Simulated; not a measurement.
The cost of calculations on BAsH2

BAsH2 has 4 atoms, and is taken here as neutral and with spin multiplicity 5, which need not be its ground state. A run at the CCSD(T)/def2-QZVPP level (206 basis functions) needed 13 min, on 1 thread of an Arm Neoverse V2.

Neighbour distances: B–As 1.99 Å, As–H 1.53 Å, B–H 1.19 Å. Single points, run with an electronic-structure code.

Method   Basis                       Energy (hartree)  Correlation energy (hartree)  Wall time  Hardware                                            Notes
BLYP     def2-QZVPP (206 functions)  −2261.73855       –                             17 s       1 thread, Arm Neoverse V2                           unrestricted
PBE      def2-QZVPP (206 functions)  −2261.32860       –                             8.5 s      1 thread, Arm Neoverse V2                           unrestricted
B97M-V   def2-QZVPP (206 functions)  −2261.29971       –                             23 s       1 thread, Arm Neoverse V2                           unrestricted
r²SCAN   def2-QZVPP (206 functions)  −2261.68624       –                             13 s       1 thread, Arm Neoverse V2                           unrestricted
HF       def2-QZVPP (206 functions)  −2259.88260       –                             13 s       1 thread, Arm Neoverse V2                           unrestricted
B3LYP    def2-QZVPP (206 functions)  −2261.75028       –                             8.5 s      1 thread, Arm Neoverse V2                           unrestricted
PBE0     def2-QZVPP (206 functions)  −2261.39871       –                             8.0 s      1 thread, Arm Neoverse V2                           unrestricted
ωB97M-V  def2-QZVPP (206 functions)  −2261.54980       –                             29 s       1 thread, Arm Neoverse V2                           unrestricted
B2PLYP   def2-QZVPP (206 functions)  −2261.25792       –                             16 s       1 thread, Arm Neoverse V2                           15 frozen orbitals; unrestricted
CCSD(T)  def2-TZVPP (107 functions)  −2260.04499       −0.21587                      7.0 s      1 × NVIDIA H100 + 2 threads, AMD EPYC 7R13 (Zen 3)  15 frozen orbitals; restricted open-shell
CCSD(T)  def2-QZVPP (206 functions)  −2260.10201       −0.22658                      13 min     1 thread, Arm Neoverse V2                           15 frozen orbitals; restricted open-shell

No ratio to PBE/def2-QZVPP is drawn for the higher levels, because of different hardware or settings or searches for a lower state.

The CCSD(T)/def2-QZVPP run was launched with:
    dft run in.yaml --threads 1 --pin off --events-out ev --progress --plain --max-ram 2393MiB

Each time is the wall time of a single run on a shared host, where other jobs can slow it. Other jobs may have used the GPU too. The times of the program are those of a development build of December 2026. Unless noted, its times include a search for a lower state from other starts. Results belong to these settings; their convergence is not shown here.
